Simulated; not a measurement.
# TlIn2GaTe4: results and run times by method

The system is a crystal of composition TlIn2GaTe4. A run at the HSE06 level (8 atoms, 4×4×4 k mesh) finished in 10 min, on 4 threads of an Arm Neoverse V1.

Cell: 8 atoms, space group I222, edges of 6.936 Å, angles of 119.3°, 105° and 104.6°, 31.39 Å³ per atom. Single points with forces, stress and bands on a path, computed with an electronic-structure code. Settings: no spin polarisation. Hardware for each run: 4 threads of an Arm Neoverse V1.
- PBE (plane waves to 420 eV with PAW; 6×6×6 mesh): 56 s; gap 0.19 eV, pressure 1.8 GPa, largest force 0.239 eV/Å
- r²SCAN (plane waves to 500 eV with PAW; 6×6×6 mesh): 61 s; gap 0.43 eV, pressure 0.9 GPa, largest force 0.028 eV/Å
- HSE06 (plane waves to 420 eV with PAW; 4×4×4 mesh): 10 min; gap 0.59 eV, pressure 0.6 GPa, largest force 0.072 eV/Å

No ratio to PBE is drawn for r²SCAN or HSE06, since the runs differ in settings.

Starting cell: 8 atoms, space group I222, edges of 6.875 Å, angles of 119°, 105.1° and 104.8°, 30.61 Å³ per atom. Relaxation of cell and atoms, computed with an electronic-structure code. Settings: plane waves to 500 eV with PAW; a 4×4×4 k mesh; no spin polarisation. r²SCAN+rVV10 took 2.0 min on 4 threads of an Arm Neoverse V1. Result: relaxed volume 31.39 Å³/atom, gap 0.46 eV.

The HSE06 run was launched with `dft run input.yaml --threads 4 --pin off --max-ram 5529MiB --backend cpu --events-out ev --progress --plain --runs-dir out`.

Times are wall-clock times, each measured once on a host shared with other jobs, which makes it rough. The times of the program are those of a development build of December 2026. Gaps are read on the k mesh, which can miss the band edges. Results belong to these settings; their convergence is not shown here.
